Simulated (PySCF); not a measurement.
What BLYP and B3LYP cost for CH4ClFOSi2

CH4ClFOSi2 (SMILES F[Si]1(Cl)CO[SiH2]1) has 10 atoms, and is taken here as neutral and with spin multiplicity 3, which need not be its ground state. A run at the B3LYP/6-31G* level (104 basis functions) needed 1.9 min in PySCF, on 1 thread of an Arm Neoverse V2. Every run below took under five minutes.

Neighbour distances include: Si–Cl 2.04 Å, Si–Si 2.32 Å, Si–F 1.59 Å, Si–O 1.68 Å. Single points, computed with PySCF 2.14.0. Settings: 6-31G* (104 functions); unrestricted. Each run used 1 thread of an Arm Neoverse V2.

Method  Energy (hartree)  Dipole (D)  Wall time
BLYP    −1254.55807       1.30        2.3 min
revPBE  −1254.34191       1.31        1.7 min
M06-L   −1254.57494       0.96        3.7 min
r²SCAN  −1254.43695       1.34        3.3 min
B3LYP   −1254.66019       1.07        1.9 min
M06-2X  −1254.45724       0.64        4.1 min
PBE0    −1254.00083       0.98        1.9 min

At the same numerical settings on the same kind of machine, r²SCAN took about 1.5 times as long as BLYP, and PBE0 about 0.86 times. A ratio under one can come from fewer iterations or a quieter host.

The B3LYP run was launched with:
    OMP_NUM_THREADS=1 python run.py

Times are wall-clock times, each measured once on a host shared with other jobs, which makes it rough. Results belong to these settings; their convergence is not shown here.
